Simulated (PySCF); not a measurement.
# How long does PBE0 take for C5H7N2?

C5H7N2 (SMILES C[n+]1ccncc1) has 14 atoms, and is taken here with a charge of +1 and with spin multiplicity 1. An NMR calculation at the PBE0/pcSseg-1 level (154 basis functions) took 19 s in PySCF, on 1 thread of an AMD EPYC 7B13 (Zen 3). Every run below took under a minute.

Neighbour distances: C–N 1.32 to 1.44 Å, C–C 1.39 Å, C–H 1.08 to 1.09 Å. NMR calculations, computed with PySCF 2.14.0 (with in-house routines). Settings: density fitting. Each one ran with 1 thread of an AMD EPYC 7B13 (Zen 3).

| Method | Basis | Mean C shielding (ppm) | Mean H shielding (ppm) | HOMO–LUMO gap (eV) | Wall time | Notes |
| --- | --- | --- | --- | --- | --- | --- |
| BLYP | IGLO-II (196 functions) | 53.0 | 25.15 | 2.92 | 43 s |  |
| PBE0 | pcSseg-1 (154 functions) | 56.9 | 24.36 | 5.41 | 19 s | also field gradients and fields on a grid |

No cost ratio is given, since the runs differ in settings.

Times are wall-clock times, each measured once on a host shared with other jobs, which makes it rough. Results belong to these settings; their convergence is not shown here.
